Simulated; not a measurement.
# Sr3Hg at 2 levels of theory: results, times and hardware

The system is a crystal of composition Sr3Hg. A relaxation of cell and atoms at the r²SCAN level (16 atoms, 4×4×6 k mesh) needed 49 min, on 1 thread of an Arm Neoverse V2.

Starting cell: 16 atoms, space group Pnma, edges of 8.729, 10.782 and 7.497 Å, angles of 90°, 44.10 Å³ per atom. Relaxations of cell and atoms, run with an electronic-structure code. Settings: a 4×4×6 k mesh; no spin polarisation.

| Method | Basis | Relaxed volume (Å³/atom) | Gap (eV) | Wall time | Hardware |
| --- | --- | --- | --- | --- | --- |
| PBE | PAW, 420 eV | 44.70 | none | 13 min | 1 thread, Intel Xeon 6975P-C (Granite Rapids) |
| r²SCAN | PAW, 500 eV | 44.71 | none | 49 min | 1 thread, Arm Neoverse V2 |

No ratio is drawn from the two times, since the runs differ in hardware and settings.

The r²SCAN run was launched with `dft run input.yaml --threads 1 --pin off --max-ram 3072MiB --backend cpu --events-out ev --progress --plain --runs-dir out`.

Times are wall-clock times, each measured once on a host shared with other jobs, which makes it rough. The program was a development build of December 2026, and later builds may differ in speed. Results belong to these settings; their convergence is not shown here.
